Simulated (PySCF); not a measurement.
# C5H13ClGe at 2 levels of theory: results, times and hardware

C5H13ClGe (SMILES C[C](C)(C)[GeH2][CH2]Cl) has 20 atoms, and is taken here as neutral and with spin multiplicity 1. An NMR calculation at the PBE0/pcSseg-1 level (215 basis functions) needed 1.8 min in PySCF, on 1 thread of an Intel Xeon at 2.5 GHz. Every run below took under five minutes.

Neighbour distances include: Ge–C 1.97 to 1.98 Å, C–Cl 1.79 Å, C–C 1.53 Å, Ge–H 1.54 Å. TDDFT calculation with polarisability, run with PySCF 2.14.0 (with in-house routines). Settings: def2-SVPD (269 functions); density fitting; continuum solvent, methanol. CAM-B3LYP (6 singlets) took 2.4 min on 1 thread of an Intel Xeon at 2.5 GHz. Result: lowest singlet excitation 6.64 eV, HOMO–LUMO gap 9.79 eV.

The geometry is the same as above. NMR calculation, computed with PySCF 2.14.0 (with in-house routines). Settings: pcSseg-1 (215 functions); density fitting; continuum solvent, methanol. PBE0 took 1.8 min on 1 thread of an Intel Xeon at 2.5 GHz. Result: mean C shielding 156.4 ppm, mean H shielding 29.40 ppm, HOMO–LUMO gap 7.89 eV.

Each time is the wall time of a single run on a host shared with other jobs, which makes it rough. The results hold for the settings shown, and need not be converged.
